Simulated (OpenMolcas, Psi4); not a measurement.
The cost of calculations on CH4FGeN

CH4FGeN (SMILES N=[C](F)[GeH3]) has 8 atoms, and is taken here as neutral and with spin multiplicity 3, which need not be its ground state. A run at the CCSD(T)/6-31G* level (82 basis functions) finished in OpenMolcas, on 1 thread of an Intel Xeon 6975P-C (Granite Rapids).

Neighbour distances include: Ge–C 1.98 Å, C–F 1.35 Å, C–N 1.25 Å, Ge–H 1.53 Å. Single points, computed with Psi4 1.11. Settings: 6-31G* (82 functions); unrestricted.

Method   Energy (hartree)  Correlation energy (hartree)  Dipole (D)  Wall time  Hardware                                               Notes
PBE      −2271.07596       –                             2.12        24 s       1 thread, Intel Xeon Platinum 8488C (Sapphire Rapids)  also forces
r²SCAN   −2271.49261       –                             2.28        57 s       1 thread, Intel Xeon Platinum 8488C (Sapphire Rapids)  also forces
HF       −2268.95613       –                             2.61        3.9 s      1 thread, AMD EPYC 7R43 (Zen 3)
B3LYP    −2271.64541       –                             2.30        27 s       1 thread, Intel Xeon Platinum 8488C (Sapphire Rapids)
HSE06    −2271.14553       –                             2.33        56 s       1 thread, Intel Xeon 6975P-C (Granite Rapids)          also forces
ωB97M-V  −2271.40958       –                             2.33        3.8 min    1 thread, Intel Xeon Platinum 8488C (Sapphire Rapids)
B2PLYP   −2271.03645       –                             –           17 s       1 thread, Intel Xeon 6975P-C (Granite Rapids)          12 frozen orbitals; density fitting for correlation
MP2      −2269.60964       −0.65351                      –           6.9 s      1 thread, AMD EPYC 7R43 (Zen 3)                        12 frozen orbitals
MP3      −2269.61577       −0.65964                      –           8.4 s      1 thread, Intel Xeon 6975P-C (Granite Rapids)          12 frozen orbitals
CCSD     −2269.63832       −0.68219                      –           80 s       1 thread, AMD EPYC 7R43 (Zen 3)                        12 frozen orbitals

With matching settings and hardware, CCSD took about 12 times as long as MP2. No ratio to MP2 is drawn for MP3, since the runs differ in hardware. MP2 gives 96 % of the correlation energy of CCSD.

The geometry is the same as above. Single points, computed with OpenMolcas 26.06. Settings: 6-31G* (82 functions). Hardware for each run: 1 thread of an Intel Xeon 6975P-C (Granite Rapids).

Method   Energy (hartree)  Dipole (D)  Notes
PBE      −2271.07595       2.12        unrestricted
r²SCAN   −2271.49282       2.28        unrestricted
HF       −2268.95613       2.61        unrestricted
B3LYP    −2271.64541       2.30        unrestricted
CCSD(T)  −2269.65527       –           12 frozen orbitals; restricted open-shell

The CCSD(T) run was launched with:
    pymolcas run.input > run.log

Times are wall-clock times, each measured once on a host shared with other jobs, which makes it rough. The results hold for the settings shown, and need not be converged.
